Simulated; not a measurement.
# Timings for Ga3As4: PBE, RPA@PBE and more

Ga3As4 has 7 atoms, and is taken here with a charge of −1 and with spin multiplicity 1. A run at the RPA@PBE/def2-SVPD level (266 basis functions) needed 37 s, on 4 threads of an Intel Xeon at 2.5 GHz, building on an earlier run. Every run below took under a minute.

Neighbour distances: As–As 2.42 to 2.58 Å, Ga–As 2.51 to 2.80 Å. Single points, computed with an electronic-structure code. Settings: no search from other starts. Hardware for each run: 4 threads of an Intel Xeon at 2.5 GHz.

| Method | Basis | Energy (hartree) | Correlation energy (hartree) | HOMO–LUMO gap (eV) | Wall time | Notes |
| --- | --- | --- | --- | --- | --- | --- |
| PBE-D4 | def2-SVPD (266 functions) | −14714.32674 | – | 1.39 | 10 s | started from an earlier run |
| r²SCAN-D4 | def2-TZVPD (378 functions) | −14718.27033 | – | 1.59 | 47 s | started from an earlier run |
| HF | cc-pVDZ (189 functions) | −14706.48881 | – | – | 56 s | also forces |
| PBE0-D4 | def2-SVPD (266 functions) | −14714.67308 | – | 2.68 | 33 s | started from an earlier run |
| MP2 | def2-SVPD (266 functions) | −14706.47054 | −1.61628 | – | 44 s | 63 frozen orbitals; started from an earlier run |
| RPA@PBE | def2-SVPD (266 functions) | −14706.94978 | −2.23023 | – | 37 s | 63 frozen orbitals; started from an earlier run |

No ratio to PBE-D4/def2-SVPD is drawn for the higher levels, because of different settings or a start from an earlier run.

The RPA@PBE/def2-SVPD run was launched with `dft run in.yaml --threads 4 --pin off --events-out ev --progress --plain --max-ram 6963MiB`.

Each time is the wall time of a single run on a shared host, where other jobs can slow it. The program was a development build of December 2026, and later builds may differ in speed. The results hold for the settings shown, and need not be converged.
